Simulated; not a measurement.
# Si3H4O: results and run times by method

Si3H4O (SMILES O1[SiH][SiH2][SiH+]1) has 8 atoms, and is taken here with a charge of +1 and with spin multiplicity 2. A run at the r²SCAN-D4/def2-SVP level (88 basis functions) finished in 2.9 s, on 2 threads of an Intel Xeon Platinum 8259CL (Cascade Lake).

Neighbour distances: Si–Si 2.43 Å, Si–O 1.61 to 1.71 Å, Si–H 1.46 to 1.49 Å. Single points, computed with an electronic-structure code. Settings: unrestricted. Hardware for each run: 2 threads of an Intel Xeon Platinum 8259CL (Cascade Lake).

| Method | Basis | Energy (hartree) | Wall time | Notes |
| --- | --- | --- | --- | --- |
| r²SCAN-D4 | def2-SVP (88 functions) | −945.33520 | 2.9 s | no search from other starts |
| HF | STO-3G (36 functions) | −932.76013 | 0.54 s |  |

No cost ratio is given, since the runs differ in settings.

The r²SCAN-D4/def2-SVP run was launched with `dft run input.yaml --threads 2 --pin off --max-ram 4350MiB --events-out events.jsonl --progress --plain --runs-dir runs`.

Each time is the wall time of a single run on a host shared with other jobs, which makes it rough. The times of the program are those of a development build of December 2026. Unless noted, its times include a search for a lower state from other starts. Results belong to these settings; their convergence is not shown here.
